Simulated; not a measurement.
# The cost of calculations on C4H4ClNO2

C4H4ClNO2 (SMILES Cc1nc(Cl)c(O)o1) has 12 atoms, and is taken here as neutral and with spin multiplicity 1. A run at the CCSD(T)/def2-SVP level (136 basis functions) finished in 23 s, on 4 threads of an Arm Neoverse V2. Every run below took under a minute.

Neighbour distances include: C–Cl 1.72 Å, C–O 1.33 to 1.38 Å, C–N 1.30 to 1.37 Å, C–C 1.37 to 1.48 Å. Single points, run with an electronic-structure code. Hardware for each run: 4 threads of an Arm Neoverse V2.
- MP2 (def2-TZVPP, 315 functions; 12 frozen orbitals): 6.9 s; energy −819.09131 hartree, correlation energy −1.48862 hartree
- CCSD(T) (def2-SVP, 136 functions; 12 frozen orbitals): 23 s; energy −818.29101 hartree, correlation energy −1.26619 hartree

No cost ratio is given, since the runs differ in settings.

Another geometry was used too. Neighbour distances include: C–Cl 1.71 Å, C–O 1.34 to 1.36 Å, C–N 1.29 to 1.37 Å, C–C 1.37 to 1.48 Å. Single point, run with an electronic-structure code. Settings: def2-SVP (136 functions); no search from other starts. r²SCAN-D4 took 1.6 s on 4 threads of an Arm Neoverse V2. Result: energy −819.58604 hartree.

The CCSD(T)/def2-SVP run was launched with `dft run input.yaml --threads 4 --pin off --max-ram 7830MiB --events-out events.jsonl --progress --plain --runs-dir runs`.

Each time is the wall time of a single run on a host shared with other jobs, which makes it rough. The times of the program are those of a development build of December 2026. Unless noted, its times include a search for a lower state from other starts. The results hold for the settings shown, and need not be converged.
